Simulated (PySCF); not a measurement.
# How long does PBE0 take for C4H5N2?

C4H5N2 (SMILES [CH2]n1ccnc1) has 11 atoms, and is taken here as neutral and with spin multiplicity 2. A run at the PBE0-D3(BJ)/def2-TZVP level (216 basis functions) needed 14 s in PySCF, on 1 thread of an Intel Xeon Platinum 8581C (Emerald Rapids). Every run below took under a minute.

Neighbour distances: C–N 1.30 to 1.38 Å, C–C 1.37 Å, C–H 1.09 Å. Single points, run with PySCF 2.14.0 (with in-house routines). Settings: def2-TZVP (216 functions); unrestricted; density fitting. Hardware for each run: 1 thread of an Intel Xeon Platinum 8581C (Emerald Rapids).

| Method | Energy (hartree) | Dipole (D) | Wall time |
| --- | --- | --- | --- |
| HF | −263.31706 | 3.39 | 6.9 s |
| M06-2X | −264.85384 | 3.21 | 32 s |
| PBE0-D3(BJ) | −264.66613 | 3.16 | 14 s |

With matching settings and hardware, PBE0-D3(BJ) took about 2.0 times as long as HF. No ratio to HF is drawn for M06-2X, since the runs differ in settings.

Each time is the wall time of a single run on a shared host, where other jobs can slow it. The results hold for the settings shown, and need not be converged.
